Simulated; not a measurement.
# What HF and r²SCAN cost for MoH2O3Cl2

MoH2O3Cl2 has 8 atoms, and is taken here as neutral and with spin multiplicity 1. A run at the r²SCAN-D4/def2-SVP level (119 basis functions) finished in 4.2 s, on 2 threads of an Arm Neoverse V1. Every run below took under ten seconds.

Neighbour distances: Mo–Cl 2.11 to 3.10 Å, Mo–O 1.64 to 1.72 Å, O–Cl 1.75 Å, O–H 0.97 Å. Single points, computed with an electronic-structure code. Hardware for each run: 2 threads of an Arm Neoverse V1.
- r²SCAN-D4 (def2-SVP, 119 functions; no search from other starts; core potential): 4.2 s; energy −1214.87796 hartree, HOMO–LUMO gap 1.01 eV
- HF (STO-3G, 62 functions): 0.93 s; energy −5067.84107 hartree

No cost ratio is given, since the runs differ in settings.

The r²SCAN-D4/def2-SVP run was launched with `dft run input.yaml --threads 2 --pin off --max-ram 5220MiB --events-out events.jsonl --progress --plain --runs-dir runs`.

Times are wall-clock times, each measured once on a host shared with other jobs, which makes it rough. The program was a development build of December 2026, and later builds may differ in speed. Unless noted, its times include a search for a lower state from other starts. Results belong to these settings; their convergence is not shown here.
